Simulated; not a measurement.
# The cost of calculations on MnC6

The system is a crystal of composition MnC6. A run at the r²SCAN level (7 atoms, 12×12×12 k mesh) took 2.1 min, on 1 thread of an Intel Xeon Platinum 8375C (Ice Lake). Every run below took under five minutes.

Starting cell: 7 atoms, space group R-3m, edges of 4.387 Å, angles of 59.6°, 8.45 Å³ per atom. Relaxation of cell and atoms, computed with an electronic-structure code. Further output: populations. Settings: plane waves to 420 eV with PAW; a 12×12×12 k mesh; spin-polarised. PBE took 3.1 min on 1 thread of an Intel Xeon Platinum 8375C (Ice Lake). Result: relaxed volume 8.38 Å³/atom, no gap, net moment 2.83 μB.

Another cell: 7 atoms, space group R-3m, edges of 4.363 Å, angles of 59.9°, 8.38 Å³ per atom. Single point with forces, stress and populations, computed with an electronic-structure code. Settings: plane waves to 500 eV with PAW; a 12×12×12 k mesh; spin-polarised. r²SCAN took 2.1 min on 1 thread of an Intel Xeon Platinum 8375C (Ice Lake). Result: no gap, pressure −0.5 GPa, largest force 0.117 eV/Å, net moment 3.11 μB.

The r²SCAN run was launched with `dft run input.yaml --threads 1 --pin off --max-ram 2560MiB --backend cpu --events-out ev --progress --plain --runs-dir out`.

Times are wall-clock times, each measured once on a shared host, where other jobs can slow it. The program was a development build of December 2026, and later builds may differ in speed. With spin, its times can include a search for a lower state. Some runs may not have reached the lowest state. Results belong to these settings; their convergence is not shown here.
